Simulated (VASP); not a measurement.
# Ga7AlO12 at 2 levels of theory: results, times and hardware

The system is a periodic cell of composition Ga7AlO12. A run at the HSE06 level (20 atoms, 4×2×2 k mesh) finished in 2.4 h in VASP, with 8 MPI ranks on an Intel Xeon Platinum 8375C (Ice Lake).

Cell: 20 atoms, space group P1, edges of 4.974, 5.309 and 7.279 Å, angles of 95.1°, 90° and 90°, 9.57 Å³ per atom. Single point with forces, stress and bands on a path, run with VASP 6.6.1. Settings: plane waves to 520 eV with PAW (Al, Ga_d, O); a 4×2×2 k mesh; no spin polarisation. HSE06 (PRECFOCK = Fast) took 2.4 h with 8 MPI ranks on an Intel Xeon Platinum 8375C (Ice Lake). Result: gap 4.87 eV, pressure −1.5 GPa, largest force 0.105 eV/Å.

The time of HSE06 includes a first step with PBE, which took 1.8 min.

Starting cell: 20 atoms, space group P1, edges of 4.972, 5.317 and 7.279 Å, angles of 95.3°, 90° and 90°, 9.58 Å³ per atom. Relaxation of cell and atoms, computed with VASP 6.6.1. Settings: plane waves to 600 eV with PAW (Al, Ga_d, O); a 6×6×4 k mesh; no spin polarisation. PBEsol took 74 min with 8 MPI ranks on an Intel Xeon Platinum 8375C (Ice Lake). Result: relaxed volume 9.58 Å³/atom, gap 2.99 eV.

Each step of the HSE06 run was launched with `mpirun -np 8 vasp_std > vasp.out`.

Each time is the wall time of a single run on a host shared with other jobs, which makes it rough. Gaps are read on the k mesh, which can miss the band edges. Results belong to these settings; their convergence is not shown here.
